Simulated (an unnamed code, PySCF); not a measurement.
# C4H5BrCl2 at 4 levels of theory: results, times and hardware

C4H5BrCl2 (SMILES ClC1CC1(Cl)CBr) has 12 atoms, and is taken here as neutral and with spin multiplicity 1. A run at the CCSD(T)/def2-SVP level (149 basis functions) needed 37 s in the unnamed code, on 4 threads of an Arm Neoverse V2.

Neighbour distances: C–Br 1.96 Å, C–Cl 1.77 to 1.78 Å, C–C 1.50 to 1.51 Å, C–H 1.09 to 1.10 Å. Single points, run with the unnamed code. Each one ran with 4 threads of an Arm Neoverse V2.
- MP2 (def2-TZVPP, 326 functions; 23 frozen orbitals): 11 s; energy −3647.16257 hartree, correlation energy −1.32450 hartree
- CCSD(T) (def2-SVP, 149 functions; 23 frozen orbitals): 37 s; energy −3646.17670 hartree, correlation energy −1.14088 hartree

No cost ratio is given, since the runs differ in settings.

Another geometry was used too. Neighbour distances: C–Br 1.96 Å, C–Cl 1.75 to 1.76 Å, C–C 1.49 to 1.51 Å, C–H 1.08 to 1.09 Å. Single point, computed with PySCF 2.14.0 (with in-house routines). Settings: 6-311G** (198 functions); density fitting; continuum solvent, methanol. BLYP result: energy −3649.92245 hartree, HOMO–LUMO gap 5.02 eV, dipole 2.07 D.

Another geometry was used too. Neighbour distances: C–Br 1.96 Å, C–Cl 1.75 to 1.77 Å, C–C 1.50 to 1.51 Å, C–H 1.08 to 1.09 Å. Single point, computed with the unnamed code. Settings: def2-SVP (149 functions); no search from other starts. r²SCAN-D4 took 2.7 s on 4 threads of an Arm Neoverse V2. Result: energy −3649.08709 hartree.

The CCSD(T)/def2-SVP run was launched with `dft run input.yaml --threads 4 --pin off --max-ram 7830MiB --events-out events.jsonl --progress --plain --runs-dir runs`.

Each time is the wall time of a single run on a shared host, where other jobs can slow it. The times of the unnamed code are those of a development build of December 2026. Unless noted, its times include a search for a lower state from other starts. The results hold for the settings shown, and need not be converged.
